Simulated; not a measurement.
# Timings for C11H23HfN3: PBE, PBE0 and more

C11H23HfN3 has 38 atoms, and is taken here with a charge of −1 and with spin multiplicity 2. A run at the PBE0-D4/def2-TZVP level (612 basis functions) took 7.5 s, on one NVIDIA H100 GPU and 2 threads of an AMD EPYC 7R13 (Zen 3). Every run below took under a minute.

Neighbour distances include: Hf–N 2.07 to 2.08 Å, Hf–C 2.56 to 3.08 Å, C–N 1.45 to 1.46 Å, C–C 1.42 to 1.43 Å. Single points, run with an electronic-structure code. Settings: def2-TZVP (612 functions); unrestricted; no search from other starts; density fitting; core potential. Each one ran with one NVIDIA H100 GPU and 2 threads of an AMD EPYC 7R13 (Zen 3).
- PBE-D4 (started from an earlier run): 6.0 s; energy −644.83824 hartree
- PBE0-D4: 7.5 s; energy −644.86530 hartree
- ωB97X-V (started from an earlier run): 12 s; energy −645.37163 hartree

No ratio to PBE-D4 is drawn for PBE0-D4 or ωB97X-V, because of different settings or a start from an earlier run. The highest filled level lies above zero in at least one run, where the extra charge is then held only by the finite basis.

The PBE0-D4 run was launched with `dft run in.yaml --threads 2 --pin off --events-out ev --progress --plain --max-ram 22528MiB --backend cuda --devices 0, --max-vram 18GiB`.

Each time is the wall time of a single run on a host shared with other jobs, which makes it rough. Other jobs may have used the GPU too. The program was a development build of December 2026, and later builds may differ in speed. Results belong to these settings; their convergence is not shown here.
